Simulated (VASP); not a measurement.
# Cd15SnSe16 at 2 levels of theory: results, times and hardware

The system is a supercell of composition Cd15SnSe16. A run at the r²SCAN level (32 atoms, 3×3×2 k mesh) took 5.1 min in VASP, on one NVIDIA H100 GPU and 4 MPI ranks on an AMD EPYC 7R13 (Zen 3).

Cell: 32 atoms, edges of 8.600, 8.600 and 14.040 Å, angles of 90°, 90° and 120°, 28.10 Å³ per atom. Single points with forces and stress, run with VASP 6.6.1. Settings: a 3×3×2 k mesh; no spin polarisation.

| Method | Basis | Gap (eV) | Pressure (GPa) | Largest force (eV/Å) | Wall time | Hardware | Notes |
| --- | --- | --- | --- | --- | --- | --- | --- |
| PBE | PAW (Cd, Se, Sn_d), 520 eV | 0.18 | 4.0 | 0.028 | 21 min | 1 MPI rank, AMD EPYC (Zen 5) |  |
| r²SCAN | PAW (Cd, Se, Sn_d), 440 eV | 0.43 | 2.4 | 0.082 | 5.1 min | 1 × NVIDIA H100 + 4 MPI ranks, AMD EPYC 7R13 (Zen 3) | also field gradients |

No cost ratio is given, since the runs differ in hardware and settings. The time of r²SCAN includes a first step with PBE, which took 2.4 min. A busy host probably lengthened the run of r²SCAN.

Each step of the r²SCAN run was launched with `mpirun -np 4 vasp_std > vasp.out`.

Times are wall-clock times, each measured once on a host shared with other jobs, which makes it rough. Other jobs may have used the GPU too. Gaps lie between the cell's highest filled and lowest empty level on the k mesh. The results hold for the settings shown, and need not be converged.
